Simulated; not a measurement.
# What PBE and CCSD(T) cost for Ge3Si3

Ge3Si3 has 6 atoms, and is taken here with a charge of +1 and with spin multiplicity 2. A run at the CCSD(T)/def2-SVP level (150 basis functions) needed 2.4 min, on 4 threads of an Arm Neoverse V2, building on an earlier run. Every run below took under five minutes.

Neighbour distances: Ge–Ge 2.52 Å, Ge–Si 2.42 to 2.82 Å, Si–Si 2.42 to 2.45 Å. Single points, run with an electronic-structure code. Settings: unrestricted; no search from other starts. Hardware for each run: 4 threads of an Arm Neoverse V2.
- PBE-D4 (def2-TZVP, 255 functions; started from an earlier run): 12 s; energy −7097.95379 hartree
- B3LYP-D4 (def2-TZVP, 255 functions; started from an earlier run): 42 s; energy −7099.47366 hartree
- PBE0-D4 (def2-TZVP, 255 functions): 46 s; energy −7098.15627 hartree
- CCSD(T) (def2-SVP, 150 functions; 42 frozen orbitals; started from an earlier run): 2.4 min; energy −7092.49849 hartree, correlation energy −0.97849 hartree

No ratio to PBE-D4/def2-TZVP is drawn for B3LYP-D4/def2-TZVP, PBE0-D4/def2-TZVP or CCSD(T)/def2-SVP, because of different settings or a start from an earlier run. ⟨S²⟩ of the unrestricted determinant reaches 1.05, against 0.75 for a pure spin state.

The CCSD(T)/def2-SVP run was launched with `dft run in.yaml --threads 4 --pin off --events-out ev --progress --plain --max-ram 4787MiB`.

Each time is the wall time of a single run on a host shared with other jobs, which makes it rough. The times of the program are those of a development build of December 2026. The results hold for the settings shown, and need not be converged.
